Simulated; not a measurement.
# C4H11NOSi at 3 levels of theory: results, times and hardware

C4H11NOSi (SMILES NC1CCC([SiH3])O1) has 18 atoms, and is taken here as neutral and with spin multiplicity 1. A run at the CCSD(T)/def2-SVP level (157 basis functions) took 2.1 min, on 2 threads of an Intel Xeon at 2.5 GHz (Skylake/Cascade Lake).

Neighbour distances include: Si–C 1.91 Å, C–O 1.44 to 1.47 Å, C–N 1.43 Å, C–C 1.53 to 1.54 Å. Single points, run with an electronic-structure code. Each run used 2 threads of an Intel Xeon at 2.5 GHz (Skylake/Cascade Lake).

| Method | Basis | Energy (hartree) | Correlation energy (hartree) | Wall time | Notes |
| --- | --- | --- | --- | --- | --- |
| MP2 | def2-TZVPP (382 functions) | −577.47915 | −1.25636 | 47 s | 11 frozen orbitals |
| CCSD(T) | def2-SVP (157 functions) | −576.91978 | −1.12394 | 2.1 min | 11 frozen orbitals |

No cost ratio is given, since the runs differ in settings.

Another geometry was used too. Neighbour distances include: Si–C 1.91 Å, C–O 1.40 to 1.45 Å, C–N 1.46 Å, C–C 1.53 Å. Single point, computed with an electronic-structure code. Settings: def2-SVP (157 functions); no search from other starts. r²SCAN-D4 took 7.5 s on 2 threads of an Intel Xeon at 2.5 GHz (Skylake/Cascade Lake). Result: energy −577.99596 hartree, HOMO–LUMO gap 6.39 eV.

The CCSD(T)/def2-SVP run was launched with `dft run input.yaml --threads 2 --pin off --max-ram 5220MiB --events-out events.jsonl --progress --plain --runs-dir runs`.

Each time is the wall time of a single run on a shared host, where other jobs can slow it. The times of the program are those of a development build of December 2026. Unless noted, its times include a search for a lower state from other starts. The results hold for the settings shown, and need not be converged.
